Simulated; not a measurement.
# How long does CCSD(T) take for SiNH5S?

SiNH5S has 8 atoms, and is taken here as neutral and with spin multiplicity 1. A run at the CCSD(T)/def2-TZVPP level (185 basis functions) needed 41 s, on 2 threads of an Arm Neoverse V1.

Neighbour distances include: Si–S 2.11 Å, Si–N 1.58 Å, S–H 1.34 Å, Si–H 1.47 Å. No bond of normal length joins SiNH3S and H2, which come within 3.10 Å. Single points, run with an electronic-structure code. Settings: def2-TZVPP (185 functions). Each run used 2 threads of an Arm Neoverse V1.
- PBE-D4: 2.7 s; energy −745.07808 hartree
- r²SCAN-D4: 5.5 s; energy −745.37965 hartree
- B3LYP-D4: 3.7 s; energy −745.51884 hartree
- PBE0-D4: 4.1 s; energy −745.13595 hartree, HOMO–LUMO gap 6.29 eV
- ωB97M-V: 13 s; energy −745.38693 hartree
- CCSD(T) (11 frozen orbitals): 41 s; energy −744.43573 hartree, correlation energy −0.60134 hartree

At the same numerical settings on the same kind of machine, r²SCAN-D4 took about 2.0 times as long as PBE-D4, ωB97M-V about 4.6 times and CCSD(T) about 15 times.

The CCSD(T) run was launched with `dft run in.yaml --threads 2 --pin off --events-out ev --progress --plain --max-ram 4352MiB`.

Each time is the wall time of a single run on a host shared with other jobs, which makes it rough. The program was a development build of December 2026, and later builds may differ in speed. Unless noted, its times include a search for a lower state from other starts. The results hold for the settings shown, and need not be converged.
